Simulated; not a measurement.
What PBE and CCSD(T) cost for C2H4F2OSi

C2H4F2OSi (SMILES OC1[SiH2]C1(F)F) has 10 atoms, and is taken here as neutral and with spin multiplicity 1. A run at the CCSD(T)/def2-TZVPP level (253 basis functions) needed 4.5 min, on 4 threads of an Arm Neoverse V1. Every run below took under five minutes.

Neighbour distances include: Si–C 1.88 to 1.91 Å, C–F 1.35 to 1.36 Å, C–O 1.38 Å, C–C 1.51 Å. Single points, run with an electronic-structure code. Each one ran with 4 threads of an Arm Neoverse V1.

Method     Basis                       Energy (hartree)  Correlation energy (hartree)  HOMO–LUMO gap (eV)  Dipole (D)  Wall time  Notes
PBE-D4     def2-TZVPP (253 functions)  −642.60370        –                             4.57                1.59        2.9 s      also forces
r²SCAN-D4  def2-TZVPP (253 functions)  −642.91981        –                             5.07                1.75        6.0 s      also forces
PBE0-D4    def2-TZVPP (253 functions)  −642.63065        –                             6.67                –           3.5 s
ωB97M-V    def2-TZVPP (253 functions)  −642.98501        –                             10.59               2.11        14 s       also forces
ωB97X-V    def2-TZVPP (253 functions)  −642.94656        –                             10.96               –           8.5 s
B2PLYP     def2-TZVPP (253 functions)  −642.75943        –                             –                   –           6.5 s      10 frozen orbitals
MP2        def2-QZVPP (475 functions)  −642.10977        −1.27598                      –                   –           26 s       10 frozen orbitals
CCSD(T)    def2-TZVPP (253 functions)  −642.06012        −1.25086                      –                   –           4.5 min    10 frozen orbitals

At the same numerical settings on the same kind of machine, r²SCAN-D4/def2-TZVPP took about 2.1 times as long as PBE-D4/def2-TZVPP, and ωB97M-V/def2-TZVPP about 4.6 times. No ratio to PBE-D4/def2-TZVPP is drawn for the other higher levels, since the runs differ in settings.

The CCSD(T)/def2-TZVPP run was launched with:
    dft run in.yaml --threads 4 --pin off --events-out ev --progress --plain --max-ram 10444MiB

Each time is the wall time of a single run on a host shared with other jobs, which makes it rough. The times of the program are those of a development build of December 2026. Unless noted, its times include a search for a lower state from other starts. The results hold for the settings shown, and need not be converged.
